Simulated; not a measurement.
# How long does CCSD(T) take for C2H5FN2?

C2H5FN2 (SMILES FC1NCN1) has 10 atoms, and is taken here as neutral and with spin multiplicity 1. A run at the CCSD(T)/def2-TZVPP level (225 basis functions) took 1.7 min, on 4 threads of an Arm Neoverse V2.

Neighbour distances: C–F 1.40 Å, C–N 1.43 to 1.47 Å, N–H 1.01 Å, C–H 1.09 to 1.10 Å. Single points, computed with an electronic-structure code. Each one ran with 4 threads of an Arm Neoverse V2.

| Method | Basis | Energy (hartree) | Correlation energy (hartree) | HOMO–LUMO gap (eV) | Dipole (D) | Wall time | Notes |
| --- | --- | --- | --- | --- | --- | --- | --- |
| PBE-D4 | def2-TZVPP (225 functions) | −288.32803 | – | 6.32 | 1.36 | 1.9 s | also forces |
| r²SCAN-D4 | def2-TZVPP (225 functions) | −288.49743 | – | 7.40 | 1.37 | 3.6 s | also forces |
| PBE0-D4 | def2-TZVPP (225 functions) | −288.33967 | – | 8.74 | – | 1.9 s |  |
| ωB97M-V | def2-TZVPP (225 functions) | −288.54934 | – | 12.59 | 1.38 | 7.5 s | also forces |
| ωB97X-V | def2-TZVPP (225 functions) | −288.55937 | – | 13.15 | – | 4.8 s |  |
| B2PLYP | def2-TZVPP (225 functions) | −288.43479 | – | – | – | 3.8 s | 5 frozen orbitals |
| MP2 | def2-QZVPP (435 functions) | −288.13832 | −1.06714 | – | – | 17 s | 5 frozen orbitals |
| CCSD(T) | def2-TZVPP (225 functions) | −288.11459 | −1.05630 | – | – | 1.7 min | 5 frozen orbitals |

With matching settings and hardware, r²SCAN-D4/def2-TZVPP took about 1.9 times as long as PBE-D4/def2-TZVPP, and ωB97M-V/def2-TZVPP about 3.9 times. No ratio to PBE-D4/def2-TZVPP is drawn for the other higher levels, since the runs differ in settings.

The CCSD(T)/def2-TZVPP run was launched with `dft run in.yaml --threads 4 --pin off --events-out ev --progress --plain --max-ram 10444MiB`.

Each time is the wall time of a single run on a shared host, where other jobs can slow it. The times of the program are those of a development build of December 2026. Unless noted, its times include a search for a lower state from other starts. Results belong to these settings; their convergence is not shown here.
